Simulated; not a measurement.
# C6H4Cl2 at 3 levels of theory: results, times and hardware

C6H4Cl2 (SMILES C=C1C=C(Cl)C=C1Cl) has 12 atoms, and is taken here as neutral and with spin multiplicity 1. A run at the CCSD(T)/def2-SVP level (140 basis functions) finished in 27 s, on 4 threads of an Arm Neoverse V1. Every run below took under a minute.

Neighbour distances: C–Cl 1.72 Å, C–C 1.35 to 1.48 Å, C–H 1.09 Å. Single points, run with an electronic-structure code. Each run used 4 threads of an Arm Neoverse V1.

| Method | Basis | Energy (hartree) | Correlation energy (hartree) | Wall time | Notes |
| --- | --- | --- | --- | --- | --- |
| MP2 | def2-TZVPP (326 functions) | −1149.89843 | −1.31660 | 11 s | 16 frozen orbitals |
| CCSD(T) | def2-SVP (140 functions) | −1149.15559 | −1.14453 | 27 s | 16 frozen orbitals |

No ratio is drawn from the two times, since the runs differ in settings.

Another geometry was used too. Neighbour distances: C–Cl 1.70 Å, C–C 1.33 to 1.47 Å, C–H 1.07 to 1.08 Å. Single point, run with an electronic-structure code. Settings: def2-SVP (140 functions); no search from other starts. r²SCAN-D4 took 2.1 s on 4 threads of an Arm Neoverse V1. Result: energy −1150.74312 hartree.

The CCSD(T)/def2-SVP run was launched with `dft run input.yaml --threads 4 --pin off --max-ram 7830MiB --events-out events.jsonl --progress --plain --runs-dir runs`.

Each time is the wall time of a single run on a host shared with other jobs, which makes it rough. The times of the program are those of a development build of December 2026. Unless noted, its times include a search for a lower state from other starts. The results hold for the settings shown, and need not be converged.
